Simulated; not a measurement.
# How long does r²SCAN take for ThCl3?

The system is a crystal of composition ThCl3. A run at the r²SCAN level (4 atoms, 8×8×8 k mesh) needed 11 s, on 2 threads of an Arm Neoverse N1. Every run below took under a minute.

Cell: 4 atoms, space group Fm-3m, edges of 4.938 Å, angles of 60°, 21.28 Å³ per atom. Single points with forces, stress and populations, run with an electronic-structure code. Settings: an 8×8×8 k mesh; no spin polarisation. Hardware for each run: 2 threads of an Arm Neoverse N1.

| Method | Basis | Gap (eV) | Pressure (GPa) | Wall time | Notes |
| --- | --- | --- | --- | --- | --- |
| LDA | PAW, 420 eV | none | −6.7 | 3.7 s |  |
| PBEsol | PAW, 420 eV | none | −4.5 | 3.9 s |  |
| r²SCAN | PAW, 500 eV | none | −0.2 | 11 s | also fields on a grid |

No ratio to LDA is drawn for r²SCAN, since the runs differ in settings.

The r²SCAN run was launched with `dft run input.yaml --threads 2 --pin off --max-ram 3072MiB --backend cpu --events-out ev --progress --plain --runs-dir out`.

Times are wall-clock times, each measured once on a host shared with other jobs, which makes it rough. The times of the program are those of a development build of December 2026. Results belong to these settings; their convergence is not shown here.
